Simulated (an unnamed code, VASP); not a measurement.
# How long does r²SCAN take for Hg2AsP3?

The system is a crystal of composition Hg2AsP3. A relaxation of cell and atoms at the r²SCAN+rVV10 level (6 atoms, 8×8×8 k mesh) needed 4.3 min in the unnamed code, on 2 threads of an Arm Neoverse V1.

Starting cell: 6 atoms, space group Imm2, edges of 6.924 Å, angles of 145.9°, 60.9° and 131.1°, 23.13 Å³ per atom. Relaxation of cell and atoms, run with the unnamed code. Settings: plane waves to 500 eV with PAW; an 8×8×8 k mesh; no spin polarisation. r²SCAN+rVV10 took 4.3 min on 2 threads of an Arm Neoverse V1. Result: relaxed volume 23.27 Å³/atom, no gap.

The cell is the same as at the start above. Single point with forces and stress, run with VASP 6.6.1. Settings: plane waves to 500 eV with PAW (As, Hg, P); a 6×6×6 k mesh; no spin polarisation; PBEsol. Result: no gap, pressure 0.3 GPa, largest force 0.025 eV/Å.

The r²SCAN+rVV10 run was launched with `dft run input.yaml --threads 2 --pin off --max-ram 2211MiB --backend cpu --events-out ev --progress --plain --runs-dir out`.

Times are wall-clock times, each measured once on a shared host, where other jobs can slow it. The times of the unnamed code are those of a development build of December 2026. Results belong to these settings; their convergence is not shown here.
